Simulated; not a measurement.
# Timings for GaSiH4OF: HF and r²SCAN

GaSiH4OF (SMILES F[SiH]=[O+][GaH3-]) has 8 atoms, and is taken here as neutral and with spin multiplicity 1. A run at the r²SCAN-D4/def2-SVP level (98 basis functions) took 5.1 s, on 1 thread of an Arm Neoverse N1. Every run below took under ten seconds.

Neighbour distances include: Ga–O 2.16 Å, Si–F 1.58 Å, Si–O 1.51 Å, Ga–H 1.55 to 1.56 Å. Single points, run with an electronic-structure code. Each run used 1 thread of an Arm Neoverse N1.

| Method | Basis | Energy (hartree) | HOMO–LUMO gap (eV) | Wall time | Notes |
| --- | --- | --- | --- | --- | --- |
| r²SCAN-D4 | def2-SVP (98 functions) | −2391.26132 | 3.09 | 5.1 s | no search from other starts |
| HF | STO-3G (41 functions) | −2360.64246 | – | 0.66 s |  |

No cost ratio is given, since the runs differ in settings.

The r²SCAN-D4/def2-SVP run was launched with `dft run input.yaml --threads 1 --pin off --max-ram 2610MiB --events-out events.jsonl --progress --plain --runs-dir runs`.

Each time is the wall time of a single run on a shared host, where other jobs can slow it. The program was a development build of December 2026, and later builds may differ in speed. Unless noted, its times include a search for a lower state from other starts. The results hold for the settings shown, and need not be converged.
